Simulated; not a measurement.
# AlBH2O: results and run times by method

AlBH2O has 5 atoms, and is taken here as neutral and with spin multiplicity 1. A run at the CCSD(T)/def2-TZVPP level (132 basis functions) needed 8.0 s, on 2 threads of an Arm Neoverse V1. Every run below took under ten seconds.

Neighbour distances: Al–O 1.60 Å, Al–B 2.12 Å, B–H 1.19 Å. Single points, computed with an electronic-structure code. Settings: def2-TZVPP (132 functions). Hardware for each run: 2 threads of an Arm Neoverse V1.

| Method | Energy (hartree) | Correlation energy (hartree) | HOMO–LUMO gap (eV) | Wall time | Notes |
| --- | --- | --- | --- | --- | --- |
| PBE-D4 | −343.44232 | – | – | 1.2 s |  |
| r²SCAN-D4 | −343.61250 | – | – | 2.1 s |  |
| B3LYP-D4 | −343.73212 | – | – | 1.4 s |  |
| PBE0-D4 | −343.45932 | – | 3.52 | 1.2 s |  |
| ωB97M-V | −343.64166 | – | – | 4.1 s |  |
| CCSD(T) | −343.06205 | −0.44963 | – | 8.0 s | 7 frozen orbitals |

With matching settings and hardware, r²SCAN-D4 took about 1.7 times as long as PBE-D4, ωB97M-V about 3.2 times and CCSD(T) about 6.4 times.

The CCSD(T) run was launched with `dft run in.yaml --threads 2 --pin off --events-out ev --progress --plain --max-ram 4352MiB`.

Each time is the wall time of a single run on a host shared with other jobs, which makes it rough. The times of the program are those of a development build of December 2026. Unless noted, its times include a search for a lower state from other starts. The results hold for the settings shown, and need not be converged.
